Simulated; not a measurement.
# Ga10As10H30: results and run times by method

Ga10As10H30 has 50 atoms, and is taken here as neutral and with spin multiplicity 1. A run at the RPA@PBE/def2-SVP level (790 basis functions) needed 16 s, on one NVIDIA H100 GPU and 11 threads of an AMD EPYC 7R13 (Zen 3), building on an earlier run.

Neighbour distances: Ga–As 2.46 to 2.55 Å, As–H 1.53 Å, Ga–H 1.57 to 1.58 Å. Single points, run with an electronic-structure code. Settings: no search from other starts. Each one ran with one NVIDIA H100 GPU and 11 threads of an AMD EPYC 7R13 (Zen 3).
- PBE-D4 (def2-SVP, 790 functions; density fitting; started from an earlier run): 3.7 s; energy −41614.31657 hartree, HOMO–LUMO gap 3.66 eV
- r²SCAN-D4 (def2-TZVP, 1140 functions; density fitting; started from an earlier run; also forces): 8.0 s; energy −41625.64396 hartree, HOMO–LUMO gap 3.98 eV, dipole 4.69 D
- HF (STO-3G, 390 functions): 3.4 s; energy −41120.09045 hartree, HOMO–LUMO gap 12.41 eV
- PBE0-D4 (def2-SVP, 790 functions; density fitting; started from an earlier run): 6.5 s; energy −41615.42252 hartree, HOMO–LUMO gap 5.34 eV
- MP2 (def2-SVP, 790 functions; 180 frozen orbitals; started from an earlier run): 13 s; energy −41591.72447 hartree, correlation energy −4.68759 hartree
- RPA@PBE (def2-SVP, 790 functions; 180 frozen orbitals; started from an earlier run): 16 s; energy −41593.56032 hartree, correlation energy −6.96908 hartree

No ratio to PBE-D4/def2-SVP is drawn for the higher levels, because of different settings or a start from an earlier run.

The RPA@PBE/def2-SVP run was launched with `dft run in.yaml --threads 11 --pin off --events-out ev --progress --plain --max-ram 110592MiB --backend cuda --devices 0, --max-vram 75GiB`.

Times are wall-clock times, each measured once on a host shared with other jobs, which makes it rough. The program was a development build of December 2026, and later builds may differ in speed. Results belong to these settings; their convergence is not shown here.
